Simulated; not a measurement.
What PBE and CCSD(T) cost for SiNHF2

SiNHF2 has 5 atoms, and is taken here as neutral and with spin multiplicity 1. A run at the CCSD(T)/def2-SVP level (65 basis functions) needed 1.3 s, on 1 thread of an Intel Xeon 6975P-C (Granite Rapids). Every run below took under ten seconds.

Neighbour distances: Si–F 1.59 to 1.60 Å, Si–N 1.58 Å, N–H 1.02 Å. Single points, run with an electronic-structure code. Settings: def2-SVP (65 functions). Hardware for each run: 1 thread of an Intel Xeon 6975P-C (Granite Rapids).

Method   Energy (hartree)  Correlation energy (hartree)  Wall time  Notes
PBE      −543.91445        –                             0.46 s
SVWN5    −541.46072        –                             0.30 s
r²SCAN   −544.17511        –                             1.2 s
HF       −542.61060        –                             0.26 s
B3LYP    −544.32737        –                             0.72 s
PBE0-D4  −543.93850        –                             0.79 s
ωB97M-V  −544.22951        –                             4.2 s
B2PLYP   −543.99241        –                             1.1 s      8 frozen orbitals
MP2      −543.23921        −0.62861                      0.32 s     8 frozen orbitals
RPA@PBE  −543.49750        −0.93093                      1.0 s      8 frozen orbitals
CCSD(T)  −543.26426        −0.65366                      1.3 s      8 frozen orbitals

At the same numerical settings on the same kind of machine, RPA@PBE took about 0.86 times as long as r²SCAN. A ratio under one can come from fewer iterations or a quieter host. No ratio to r²SCAN is drawn for the other higher levels, since the runs differ in settings. MP2 gives 96 % of the correlation energy of CCSD(T).

The CCSD(T) run was launched with:
    dft run job.yaml --threads 1 --pin off --max-ram 3480MiB --events-out events.jsonl --progress --plain --runs-dir runs

Times are wall-clock times, each measured once on a shared host, where other jobs can slow it. The times of the program are those of a development build of December 2026. Unless noted, its times include a search for a lower state from other starts. The results hold for the settings shown, and need not be converged.
